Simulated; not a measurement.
# Si3H6: results and run times by method

Si3H6 (SMILES [SiH3][Si][SiH3]) has 9 atoms, and is taken here as neutral and with spin multiplicity 3, which need not be its ground state. A run at the CCSD(T)/def2-TZVP level (147 basis functions) took 36 s, on 2 threads of an Arm Neoverse V2. Every run below took under a minute.

Neighbour distances: Si–Si 2.29 Å, Si–H 1.47 to 1.48 Å. Single points, computed with an electronic-structure code. Settings: unrestricted. Hardware for each run: 2 threads of an Arm Neoverse V2.

| Method | Basis | Energy (hartree) | Wall time | Notes |
| --- | --- | --- | --- | --- |
| r²SCAN-D4 | def2-SVP (84 functions) | −871.63790 | 2.2 s | no search from other starts |
| HF | STO-3G (33 functions) | −860.23126 | 0.12 s |  |

No ratio is drawn from the two times, since the runs differ in settings.

Another geometry was used too. Neighbour distances: Si–Si 2.35 Å, Si–H 1.50 to 1.51 Å. Single point, computed with an electronic-structure code. Settings: def2-TZVP (147 functions); unrestricted. CCSD(T) (15 frozen orbitals) took 36 s on 2 threads of an Arm Neoverse V2. Result: energy −870.64896 hartree, correlation energy −0.39448 hartree.

The CCSD(T)/def2-TZVP run was launched with `dft run input.yaml --threads 2 --pin off --max-ram 4350MiB --events-out events.jsonl --progress --plain --runs-dir runs`.

Each time is the wall time of a single run on a shared host, where other jobs can slow it. The program was a development build of December 2026, and later builds may differ in speed. Unless noted, its times include a search for a lower state from other starts. Results belong to these settings; their convergence is not shown here.
